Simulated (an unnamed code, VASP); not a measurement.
# Timings for Ru2Si2Se: r²SCAN

The system is a crystal of composition Ru2Si2Se. A run at the r²SCAN level (5 atoms, 9×9×9 k mesh) took 1.8 min in the unnamed code, on 1 thread of an Arm Neoverse V1, building on an earlier run.

Starting cell: 5 atoms, space group I4/mmm, edges of 4.095, 4.095 and 5.570 Å, angles of 68.4°, 68.4° and 90°, 15.96 Å³ per atom. Relaxation of cell and atoms, computed with VASP 6.6.1. Settings: plane waves to 500 eV with PAW (Ru_pv, Se, Si); a 5×5×5 k mesh; no spin polarisation; PBE. Result: relaxed volume 16.08 Å³/atom, no gap.

Another cell: 5 atoms, space group I4/mmm, edges of 4.127, 4.127 and 5.556 Å, angles of 68.2°, 68.2° and 90°, 16.11 Å³ per atom. Single point with forces, stress, bands on a path, DOS, Bader charges, populations and fields on a grid, computed with the unnamed code. Settings: plane waves to 500 eV with PAW; a 9×9×9 k mesh; no spin polarisation; started from an earlier run. r²SCAN took 1.8 min on 1 thread of an Arm Neoverse V1. Result: no gap, pressure −1.5 GPa, largest force 0.095 eV/Å.

The r²SCAN run was launched with `dft run input.yaml --threads 1 --pin off --max-ram 2560MiB --backend cpu --events-out ev --progress --plain --runs-dir out`.

Times are wall-clock times, each measured once on a host shared with other jobs, which makes it rough. The times of the unnamed code are those of a development build of December 2026. The results hold for the settings shown, and need not be converged.
